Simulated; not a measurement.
# What r²SCAN and CCSD(T) cost for BSi2H3O

BSi2H3O (SMILES B1O[SiH2][Si]1) has 7 atoms, and is taken here as neutral and with spin multiplicity 3, which need not be its ground state. A run at the CCSD(T)/def2-TZVP level (154 basis functions) finished in 70 s, on 2 threads of an Arm Neoverse V1. Every run below took under five minutes.

Neighbour distances include: Si–Si 2.34 Å, Si–O 1.75 Å, B–Si 2.05 Å, B–O 1.35 Å. Single point, run with an electronic-structure code. Settings: def2-TZVP (154 functions); unrestricted. CCSD(T) (12 frozen orbitals) took 70 s on 2 threads of an Arm Neoverse V1. Result: energy −679.78573 hartree, correlation energy −0.57866 hartree.

Another geometry was used too. Neighbour distances include: Si–Si 2.34 Å, Si–O 1.74 Å, B–Si 2.02 Å, B–O 1.33 Å. Single point, computed with an electronic-structure code. Settings: def2-SVP (79 functions); unrestricted; no search from other starts. r²SCAN-D4 took 2.4 s on 2 threads of an Arm Neoverse V1. Result: energy −680.44863 hartree.

The CCSD(T)/def2-TZVP run was launched with `dft run input.yaml --threads 2 --pin off --max-ram 4350MiB --events-out events.jsonl --progress --plain --runs-dir runs`.

Times are wall-clock times, each measured once on a shared host, where other jobs can slow it. The times of the program are those of a development build of December 2026. Unless noted, its times include a search for a lower state from other starts. The results hold for the settings shown, and need not be converged.
